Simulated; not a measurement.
# AgCu5 at 8 levels of theory: results, times and hardware

AgCu5 has 6 atoms, and is taken here with a charge of +1 and with spin multiplicity 2. A run at the RPA@PBE/def2-TZVP level (265 basis functions) needed 43 s, on 4 threads of an Arm Neoverse V1, building on an earlier run. Every run below took under five minutes.

Neighbour distances: Ag–Cu 2.57 to 2.61 Å, Cu–Cu 2.33 to 2.46 Å. Single points, computed with an electronic-structure code. Settings: unrestricted; no search from other starts. Each run used 4 threads of an Arm Neoverse V1.

| Method | Basis | Energy (hartree) | Correlation energy (hartree) | Wall time | Notes |
| --- | --- | --- | --- | --- | --- |
| PBE-D4 | def2-SVP (186 functions) | −8347.09862 | – | 11 s | core potential; started from an earlier run; also forces |
| r²SCAN-D4 | def2-SVP (186 functions) | −8348.30146 | – | 29 s | core potential; started from an earlier run |
| HF | STO-3G (117 functions) | −13249.04380 | – | 93 s |  |
| B3LYP-D4 | def2-SVP (186 functions) | −8348.58636 | – | 20 s | core potential; started from an earlier run |
| PBE0-D4 | def2-SVP (186 functions) | −8347.07198 | – | 13 s | core potential; started from an earlier run |
| PBE-QIDH | def2-SVP (186 functions) | −8345.27251 | – | 35 s | 45 frozen orbitals; core potential; started from an earlier run |
| MP2 | def2-TZVP (265 functions) | −8343.31247 | −2.68723 | 53 s | 45 frozen orbitals; core potential; started from an earlier run |
| RPA@PBE | def2-TZVP (265 functions) | −8343.66805 | −3.33790 | 43 s | 45 frozen orbitals; core potential; started from an earlier run |

No ratio to PBE-D4/def2-SVP is drawn for the higher levels, since the runs differ in settings. ⟨S²⟩ of the unrestricted determinant reaches 7.71, against 0.75 for a pure spin state.

The RPA@PBE/def2-TZVP run was launched with `dft run in.yaml --threads 4 --pin off --events-out ev --progress --plain --max-ram 4787MiB`.

Each time is the wall time of a single run on a host shared with other jobs, which makes it rough. The times of the program are those of a development build of December 2026. The results hold for the settings shown, and need not be converged.
